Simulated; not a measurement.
# C6H7BO at 2 levels of theory: results, times and hardware

C6H7BO (SMILES C=CC1=CC=C(O)B1) has 15 atoms, and is taken here as neutral and with spin multiplicity 1. A run at the r²SCAN-D4/def2-SVP level (147 basis functions) took 5.1 s, on 2 threads of an Intel Xeon at 2.5 GHz (Skylake/Cascade Lake). Every run below took under ten seconds.

Neighbour distances include: C–O 1.36 Å, C–C 1.33 to 1.47 Å, B–C 1.57 to 1.59 Å, O–H 0.97 Å. Single points, computed with an electronic-structure code. Each one ran with 2 threads of an Intel Xeon at 2.5 GHz (Skylake/Cascade Lake).
- r²SCAN-D4 (def2-SVP, 147 functions; no search from other starts): 5.1 s; energy −332.39802 hartree, HOMO–LUMO gap 1.08 eV
- HF (STO-3G, 47 functions): 0.92 s; energy −326.60133 hartree

No ratio is drawn from the two times, since the runs differ in settings.

The r²SCAN-D4/def2-SVP run was launched with `dft run input.yaml --threads 2 --pin off --max-ram 5220MiB --events-out events.jsonl --progress --plain --runs-dir runs`.

Each time is the wall time of a single run on a shared host, where other jobs can slow it. The program was a development build of December 2026, and later builds may differ in speed. Unless noted, its times include a search for a lower state from other starts. The results hold for the settings shown, and need not be converged.
